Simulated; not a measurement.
# The cost of calculations on C4O4Os

C4O4Os (SMILES [O+]#[C][Os-4]([C]#[O+])([C]#[O+])[C]#[O+]) has 9 atoms, and is taken here as neutral and with spin multiplicity 3, which need not be its ground state. A run at the CCSD(T)/def2-SVP level (144 basis functions) finished in 11 min, on 2 threads of an Arm Neoverse V2.

Neighbour distances: Os–C 1.91 to 1.97 Å, C–O 1.14 to 1.15 Å. Single points, run with an electronic-structure code. Settings: unrestricted; core potential. Each run used 2 threads of an Arm Neoverse V2.
- MP2 (def2-TZVPP, 304 functions; 8 frozen orbitals): 52 s; energy −543.15398 hartree, correlation energy −2.10289 hartree
- CCSD(T) (def2-SVP, 144 functions; 8 frozen orbitals): 11 min; energy −542.12564 hartree, correlation energy −1.65341 hartree

No ratio is drawn from the two times, since the runs differ in settings.

Another geometry was used too. Neighbour distances: Os–C 1.94 Å, C–O 1.14 Å. Single point, run with an electronic-structure code. Settings: def2-SVPD (207 functions); unrestricted; core potential. PBE0 took 32 s on 2 threads of an Arm Neoverse V2. Result: energy −543.22358 hartree.

The CCSD(T)/def2-SVP run was launched with `dft run input.yaml --threads 2 --pin off --max-ram 6090MiB --events-out events.jsonl --progress --plain --runs-dir runs`.

Times are wall-clock times, each measured once on a host shared with other jobs, which makes it rough. The program was a development build of December 2026, and later builds may differ in speed. Unless noted, its times include a search for a lower state from other starts. Results belong to these settings; their convergence is not shown here.
